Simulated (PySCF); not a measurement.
# How long does PBE0 take for C5H10N2?

C5H10N2 (SMILES [H]N=C(C)CC=NC) has 17 atoms, and is taken here as neutral and with spin multiplicity 1. A TDDFT calculation at the PBE0/def2-SVPD level (220 basis functions) needed 35 s in PySCF, on 1 thread of an AMD EPYC 7R43 (Zen 3). Every run below took under a minute.

Neighbour distances: C–N 1.25 to 1.43 Å, C–C 1.49 to 1.52 Å, N–H 1.02 Å, C–H 1.09 to 1.10 Å. TDDFT calculations with polarisability, computed with PySCF 2.14.0 (with in-house routines). Settings: def2-SVPD (220 functions); density fitting. Each one ran with 1 thread of an AMD EPYC 7R43 (Zen 3).
- BP86 (6 singlets and 2 triplets; Tamm–Dancoff): 57 s; lowest singlet excitation 4.28 eV, HOMO–LUMO gap 3.97 eV
- PBE0 (6 singlets and 2 triplets): 35 s; lowest singlet excitation 4.87 eV, HOMO–LUMO gap 6.46 eV

No ratio is drawn from the two times, since the runs differ in settings.

Each time is the wall time of a single run on a host shared with other jobs, which makes it rough. The results hold for the settings shown, and need not be converged.
